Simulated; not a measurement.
# How long does r²SCAN take for C2H5FO3?

C2H5FO3 (SMILES OC(O)C(O)F) has 11 atoms, and is taken here as neutral and with spin multiplicity 1. A run at the r²SCAN-D4/def2-SVP level (109 basis functions) took 2.9 s, on 2 threads of an Intel Xeon at 2.5 GHz (Skylake/Cascade Lake).

Neighbour distances include: C–F 1.38 Å, C–O 1.37 to 1.40 Å, C–C 1.54 Å, O–H 0.96 to 0.97 Å. Single points, run with an electronic-structure code. Hardware for each run: 2 threads of an Intel Xeon at 2.5 GHz (Skylake/Cascade Lake).
- r²SCAN-D4 (def2-SVP, 109 functions; no search from other starts): 2.9 s; energy −404.22342 hartree
- HF (STO-3G, 35 functions): 0.41 s; energy −397.25246 hartree

No ratio is drawn from the two times, since the runs differ in settings.

The r²SCAN-D4/def2-SVP run was launched with `dft run input.yaml --threads 2 --pin off --max-ram 4350MiB --events-out events.jsonl --progress --plain --runs-dir runs`.

Times are wall-clock times, each measured once on a shared host, where other jobs can slow it. The times of the program are those of a development build of December 2026. Unless noted, its times include a search for a lower state from other starts. Results belong to these settings; their convergence is not shown here.
